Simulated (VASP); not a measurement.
# What PBE and r²SCAN cost for Be3C

The system is a periodic cell of composition Be3C. A run at the r²SCAN level (4 atoms, 15×15×20 k mesh) needed 30 min in VASP, with 1 MPI rank on an Intel Xeon.

Cell: 4 atoms, edges of 4.278 Å, angles of 137.4°, 137.4° and 61.7°, 8.85 Å³ per atom. Single points with forces and stress, run with VASP 6.6.1. Settings: plane waves to 520 eV with PAW (Be, C); no spin polarisation.

| Method | k mesh | Gap (eV) | Pressure (GPa) | Largest force (eV/Å) | Wall time | Hardware | Notes |
| --- | --- | --- | --- | --- | --- | --- | --- |
| PBE | 7×7×9 | none | 29.5 | 2.526 | 38 s | 1 MPI rank, Intel Xeon 6975P-C (Granite Rapids) |  |
| r²SCAN | 15×15×20 | none | 30.0 | 2.481 | 30 min | 1 MPI rank, Intel Xeon | also fields on a grid |

No cost ratio is given, since the runs differ in hardware and settings. The forces show that the atoms are well away from equilibrium. The time of r²SCAN includes a first step with PBE, which took 7.6 min.

Each step of the r²SCAN run was launched with `mpirun -np 1 vasp_std > vasp.out`.

Each time is the wall time of a single run on a shared host, where other jobs can slow it. Results belong to these settings; their convergence is not shown here.
